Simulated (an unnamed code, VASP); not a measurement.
# NbSiS2 at 2 levels of theory: results, times and hardware

The system is a crystal of composition NbSiS2. A run at the HSE06 level (8 atoms, 4×4×1 k mesh) took 21 min in VASP, with 1 MPI rank on an Intel Xeon Platinum 8375C (Ice Lake).

Cell: 8 atoms, space group P6_3/mmc, edges of 3.072, 3.072 and 14.897 Å, angles of 90°, 90° and 60°, 15.22 Å³ per atom. Single point with forces and stress, computed with VASP 6.6.1. Settings: plane waves to 400 eV with PAW (Nb_sv, S, Si); a 4×4×1 k mesh; no spin polarisation. HSE06 took 21 min with 1 MPI rank on an Intel Xeon Platinum 8375C (Ice Lake). Result: no gap, pressure 33.2 GPa, largest force 4.024 eV/Å.

The forces show that the atoms are well away from equilibrium. The time of HSE06 includes a first step with PBE, which took 26 s.

Another cell: 8 atoms, space group P6_3/mmc, edges of 3.169, 3.169 and 16.558 Å, angles of 90°, 90° and 120°, 18.00 Å³ per atom. Single point with forces and stress, computed with the unnamed code. Settings: plane waves to 420 eV with PAW; a 7×7×1 k mesh; no spin polarisation; PBE. Result: no gap, pressure 13.3 GPa, largest force 2.725 eV/Å.

The forces show that the atoms are well away from equilibrium.

Each step of the HSE06 run was launched with `mpirun -np 1 vasp_std > vasp.out`.

Each time is the wall time of a single run on a host shared with other jobs, which makes it rough. The unnamed code was a development build of December 2026. The 4×4×1 mesh is coarse, and a denser one would cost more. Results belong to these settings; their convergence is not shown here.
